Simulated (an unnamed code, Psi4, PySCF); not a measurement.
C2H5BCl2: results and run times by method

C2H5BCl2 (SMILES CCB(Cl)Cl) has 10 atoms, and is taken here as neutral and with spin multiplicity 1. A run at the CCSD(T)/def2-QZVPP level (461 basis functions) needed 14 s in the unnamed code, on one NVIDIA H100 GPU and 2 threads of an AMD EPYC 7R13 (Zen 3).

Neighbour distances: B–Cl 1.75 Å, C–C 1.52 Å, B–C 1.56 Å, C–H 1.09 to 1.10 Å. Single points, run with the unnamed code.

Method     Basis                       Energy (hartree)  Correlation energy (hartree)  HOMO–LUMO gap (eV)  Dipole (D)  Wall time  Hardware                                            Notes
LDA        def2-TZVPP (247 functions)  −1020.62301       –                             5.21                –           1.3 s      4 threads, Arm Neoverse V1
BLYP-D4    def2-TZVPP (247 functions)  −1024.57893       –                             5.36                –           2.0 s      4 threads, Arm Neoverse V1
B97M-V     def2-TZVPP (247 functions)  −1024.41128       –                             6.20                –           8.5 s      4 threads, Arm Neoverse V1
r²SCAN-D4  def2-TZVPP (247 functions)  −1024.50699       –                             5.98                1.50        4.7 s      4 threads, Arm Neoverse V1                          also forces
BHLYP-D4   def2-TZVPP (247 functions)  −1024.57850       –                             10.12               –           3.1 s      4 threads, Arm Neoverse V1
HSE06-D4   def2-TZVPP (247 functions)  −1024.18039       –                             6.91                –           3.4 s      4 threads, Arm Neoverse V1
PBE0-D4    def2-TZVPP (247 functions)  −1024.20318       –                             7.70                –           3.2 s      4 threads, Arm Neoverse V1
B2PLYP     def2-TZVPP (247 functions)  −1024.26905       –                             –                   –           5.5 s      4 threads, Arm Neoverse V1                          13 frozen orbitals
MP2        def2-QZVPP (461 functions)  −1023.41273       −0.89424                      –                   –           20 s       4 threads, Arm Neoverse V1                          13 frozen orbitals
RPA@PBE    def2-TZVPP (247 functions)  −1023.81713       −1.38037                      –                   –           4.9 s      4 threads, Arm Neoverse V1                          13 frozen orbitals
CCSD(T)    def2-TZVPP (247 functions)  −1023.41055       −0.92191                      –                   –           2.3 min    4 threads, Arm Neoverse V1                          13 frozen orbitals
CCSD(T)    def2-QZVPP (461 functions)  −1023.50473       −0.98625                      –                   –           14 s       1 × NVIDIA H100 + 2 threads, AMD EPYC 7R13 (Zen 3)  13 frozen orbitals

At the same numerical settings on the same kind of machine, B2PLYP/def2-TZVPP took about 4.2 times as long as LDA/def2-TZVPP, RPA@PBE/def2-TZVPP about 3.8 times and CCSD(T)/def2-TZVPP about 100 times. No ratio to LDA/def2-TZVPP is drawn for r²SCAN-D4/def2-TZVPP, MP2/def2-QZVPP or CCSD(T)/def2-QZVPP, since the runs differ in hardware or settings. MP2/def2-QZVPP gives 91 % of the correlation energy of CCSD(T)/def2-QZVPP.

Neighbour distances: B–Cl 1.75 Å, C–C 1.52 Å, B–C 1.56 Å, C–H 1.09 to 1.10 Å. NMR calculations, computed with PySCF 2.14.0 (with in-house routines). Settings: pcSseg-2 (264 functions); density fitting. Each one ran with 2 threads of an AMD EPYC.

Method  Mean C shielding (ppm)  Mean H shielding (ppm)  HOMO–LUMO gap (eV)
KT3     163.5                   30.28                   5.55
B97-2   166.7                   30.34                   7.46

On like hardware and at like settings, B97-2 took about as long as KT3.

Neighbour distances: B–Cl 1.75 Å, C–C 1.52 Å, B–C 1.56 Å, C–H 1.09 to 1.10 Å. Single points, computed with Psi4 1.11. Settings: density fitting. Each run used 2 threads of an Intel Xeon 6975P-C (Granite Rapids).

Method     Basis                       Energy (hartree)  Correlation energy (hartree)  HOMO–LUMO gap (eV)  Dipole (D)  Notes
PBE-D4     def2-TZVPP (247 functions)  −1024.10775       –                             5.33                1.41
r²SCAN-D4  def2-TZVPP (247 functions)  −1024.50694       –                             5.98                1.51
B3LYP-D4   def2-TZVPP (247 functions)  −1024.68218       –                             7.26                1.45
MP2        def2-QZVPP (461 functions)  −1023.41229       −0.89392                      –                   –           13 frozen orbitals; density fitting for correlation
CCSD(T)    def2-TZVPP (247 functions)  −1023.41155       −0.92301                      –                   –           13 frozen orbitals; density fitting for correlation

No ratio to PBE-D4/def2-TZVPP is drawn for the higher levels, since the runs differ in settings.

The CCSD(T)/def2-QZVPP run was launched with:
    dft run in.yaml --threads 2 --pin off --events-out ev --progress --plain --max-ram 31744MiB --backend cuda --devices 0, --max-vram 18GiB

Each time is the wall time of a single run on a shared host, where other jobs can slow it. Other jobs may have used the GPU too. The unnamed code was a development build of December 2026, and later builds may differ in speed. Unless noted, its times include a search for a lower state from other starts. Results belong to these settings; their convergence is not shown here.
